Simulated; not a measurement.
# The cost of calculations on C6H5NOSi

C6H5NOSi (SMILES C#CC#CC[SiH](O)C#N) has 14 atoms, and is taken here as neutral and with spin multiplicity 1. A run at the r²SCAN-D4/def2-SVP level (155 basis functions) needed 1.9 s, on 4 threads of an Arm Neoverse V2. Every run below took under ten seconds.

Neighbour distances include: Si–O 1.62 Å, Si–C 1.87 to 1.91 Å, C–N 1.15 Å, C–C 1.20 to 1.44 Å. Single points, run with an electronic-structure code. Each one ran with 4 threads of an Arm Neoverse V2.

| Method | Basis | Energy (hartree) | Wall time | Notes |
| --- | --- | --- | --- | --- |
| r²SCAN-D4 | def2-SVP (155 functions) | −650.42866 | 1.9 s | no search from other starts |
| HF | STO-3G (54 functions) | −640.38863 | 0.20 s |  |

No cost ratio is given, since the runs differ in settings.

The r²SCAN-D4/def2-SVP run was launched with `dft run input.yaml --threads 4 --pin off --max-ram 7830MiB --events-out events.jsonl --progress --plain --runs-dir runs`.

Times are wall-clock times, each measured once on a shared host, where other jobs can slow it. The times of the program are those of a development build of December 2026. Unless noted, its times include a search for a lower state from other starts. The results hold for the settings shown, and need not be converged.
